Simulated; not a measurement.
# The cost of calculations on Pb3SeBr4

Pb3SeBr4 has 8 atoms, and is taken here with a charge of −1 and with spin multiplicity 2. A run at the PBE0-D4/def2-SVP level (238 basis functions) finished in 37 s, on 6 threads of an Intel Xeon at 2.7 GHz. Every run below took under a minute.

Neighbour distances: Pb–Br 2.83 to 3.13 Å, Pb–Se 2.81 to 2.85 Å. Single points, run with an electronic-structure code. Settings: def2-SVP (238 functions); unrestricted; no search from other starts; core potential. Each one ran with 6 threads of an Intel Xeon at 2.7 GHz.
- PBE-D4 (started from an earlier run): 12 s; energy −13273.92339 hartree
- BHLYP-D4 (started from an earlier run): 31 s; energy −13275.32062 hartree
- PBE0-D4: 37 s; energy −13274.25270 hartree

No ratio to PBE-D4 is drawn for BHLYP-D4 or PBE0-D4, because of different settings or a start from an earlier run. The highest filled level lies above zero in at least one run, where the extra charge is then held only by the finite basis.

The PBE0-D4 run was launched with `dft run in.yaml --threads 6 --pin off --events-out ev --progress --plain --max-ram 7833MiB`.

Times are wall-clock times, each measured once on a host shared with other jobs, which makes it rough. The times of the program are those of a development build of December 2026. The results hold for the settings shown, and need not be converged.
